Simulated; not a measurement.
# C2H4BNa: results and run times by method

C2H4BNa (SMILES C[B]1[CH+][Na-]1) has 8 atoms, and is taken here as neutral and with spin multiplicity 1. A run at the CCSD(T)/def2-TZVP level (149 basis functions) needed 49 s, on 1 thread of an Arm Neoverse V1. Every run below took under a minute.

Neighbour distances: Na–C 2.28 Å, Na–B 2.59 Å, B–C 1.34 to 1.58 Å, C–H 1.07 to 1.09 Å. Single points, run with an electronic-structure code. Each run used 1 thread of an Arm Neoverse V1.

| Method | Basis | Energy (hartree) | Wall time | Notes |
| --- | --- | --- | --- | --- |
| r²SCAN-D4 | def2-SVP (77 functions) | −265.47335 | 2.2 s | no search from other starts |
| HF | STO-3G (28 functions) | −261.26671 | 0.14 s |  |

No cost ratio is given, since the runs differ in settings.

Another geometry was used too. Neighbour distances: Na–C 2.31 Å, Na–B 2.68 Å, B–C 1.34 to 1.56 Å, C–H 1.08 to 1.10 Å. Single point, run with an electronic-structure code. Settings: def2-TZVP (149 functions). CCSD(T) (4 frozen orbitals) took 49 s on 1 thread of an Arm Neoverse V1. Result: energy −265.24200 hartree, correlation energy −0.66393 hartree.

The CCSD(T)/def2-TZVP run was launched with `dft run input.yaml --threads 1 --pin off --max-ram 2610MiB --events-out events.jsonl --progress --plain --runs-dir runs`.

Times are wall-clock times, each measured once on a host shared with other jobs, which makes it rough. The program was a development build of December 2026, and later builds may differ in speed. Unless noted, its times include a search for a lower state from other starts. The results hold for the settings shown, and need not be converged.
